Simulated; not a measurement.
# What PBE and r²SCAN cost for C3H8NSi

C3H8NSi (SMILES C1C[SiH2]C[N]1) has 13 atoms, and is taken here as neutral and with spin multiplicity 2. A run at the r²SCAN/def2-QZVP level (538 basis functions) needed 23 s, on 4 threads of an Arm Neoverse V2.

Neighbour distances include: Si–C 1.91 to 1.96 Å, C–N 1.38 to 1.42 Å, C–C 1.55 Å, Si–H 1.46 Å. Single points with forces, run with an electronic-structure code. Settings: unrestricted. Each one ran with 4 threads of an Arm Neoverse V2.
- PBE (def2-QZVPD, 592 functions): 15 s; energy −463.02534 hartree, dipole 1.77 D
- r²SCAN (def2-QZVP, 538 functions): 23 s; energy −463.27799 hartree, dipole 1.78 D

No cost ratio is given, since the runs differ in settings.

The r²SCAN/def2-QZVP run was launched with `dft run input.yaml --threads 4 --pin off --max-ram 10800MiB --backend cpu --events-out ev --progress --plain --runs-dir out`.

Each time is the wall time of a single run on a host shared with other jobs, which makes it rough. The times of the program are those of a development build of December 2026. Unless noted, its times include a search for a lower state from other starts. Results belong to these settings; their convergence is not shown here.
